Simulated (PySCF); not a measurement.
# How long does PBE0 take for C7H3F3O3?

C7H3F3O3 (SMILES O=Cc1occc(=O)c1C(F)(F)F) has 16 atoms, and is taken here as neutral and with spin multiplicity 1. An NMR calculation at the PBE0/pcSseg-1 level (236 basis functions) finished in 43 s in PySCF, on 1 thread of an Intel Xeon Platinum 8581C (Emerald Rapids). Every run below took under a minute.

Neighbour distances: C–F 1.32 to 1.35 Å, C–O 1.20 to 1.34 Å, C–C 1.34 to 1.51 Å, C–H 1.08 to 1.10 Å. NMR calculations, run with PySCF 2.14.0 (with in-house routines). Settings: density fitting. Each run used 1 thread of an Intel Xeon Platinum 8581C (Emerald Rapids).

| Method | Basis | Mean C shielding (ppm) | Mean H shielding (ppm) | HOMO–LUMO gap (eV) | Wall time |
| --- | --- | --- | --- | --- | --- |
| B3LYP | 6-31G* (188 functions) | 49.5 | 24.49 | 4.16 | 22 s |
| PBE0 | pcSseg-1 (236 functions) | 32.8 | 23.38 | 4.66 | 43 s |

No cost ratio is given, since the runs differ in settings.

Times are wall-clock times, each measured once on a host shared with other jobs, which makes it rough. The results hold for the settings shown, and need not be converged.
